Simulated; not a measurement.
# How long does CCSD(T) take for CH4BO?

CH4BO has 7 atoms, and is taken here with a charge of −1 and with spin multiplicity 1. A run at the CCSD(T)/def2-TZVPPD level (182 basis functions) needed 38 s, on 2 threads of an Arm Neoverse V2.

Neighbour distances: B–O 1.40 Å, B–C 1.60 Å, O–H 0.96 Å, C–H 1.10 to 1.11 Å. Single points, run with an electronic-structure code. Settings: def2-TZVPPD (182 functions). Each run used 2 threads of an Arm Neoverse V2.
- PBE-D4: 1.7 s; energy −140.45533 hartree
- r²SCAN-D4: 3.6 s; energy −140.54581 hartree
- B3LYP-D4: 2.1 s; energy −140.64838 hartree
- PBE0-D4: 1.9 s; energy −140.46144 hartree, HOMO–LUMO gap 2.73 eV
- ωB97M-V: 7.0 s; energy −140.56743 hartree
- CCSD(T) (3 frozen orbitals): 38 s; energy −140.34502 hartree, correlation energy −0.58895 hartree

At the same numerical settings on the same kind of machine, r²SCAN-D4 took about 2.1 times as long as PBE-D4, ωB97M-V about 4.1 times and CCSD(T) about 22 times. The highest filled level lies above zero in at least one run, where the extra charge is then held only by the finite basis.

The CCSD(T) run was launched with `dft run in.yaml --threads 2 --pin off --events-out ev --progress --plain --max-ram 4352MiB`.

Times are wall-clock times, each measured once on a host shared with other jobs, which makes it rough. The times of the program are those of a development build of December 2026. Unless noted, its times include a search for a lower state from other starts. The results hold for the settings shown, and need not be converged.
